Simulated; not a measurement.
What HF and r²SCAN cost for CH3AlFGa

CH3AlFGa has 7 atoms, and is taken here as neutral and with spin multiplicity 1. A run at the r²SCAN-D4/def2-SVP level (93 basis functions) took 1.9 s, on 2 threads of an Arm Neoverse V1. Every run below took under ten seconds.

Neighbour distances: Ga–Al 3.01 Å, Ga–C 2.15 Å, Al–F 1.68 Å, C–H 1.10 Å. Single points, run with an electronic-structure code. Hardware for each run: 2 threads of an Arm Neoverse V1.

Method     Basis                    Energy (hartree)  Wall time  Notes
r²SCAN-D4  def2-SVP (93 functions)  −2306.53005       1.9 s      no search from other starts
HF         STO-3G (40 functions)    −2276.99576       1.5 s

No cost ratio is given, since the runs differ in settings.

The r²SCAN-D4/def2-SVP run was launched with:
    dft run input.yaml --threads 2 --pin off --max-ram 4350MiB --events-out events.jsonl --progress --plain --runs-dir runs

Times are wall-clock times, each measured once on a shared host, where other jobs can slow it. The program was a development build of December 2026, and later builds may differ in speed. Unless noted, its times include a search for a lower state from other starts. The results hold for the settings shown, and need not be converged.
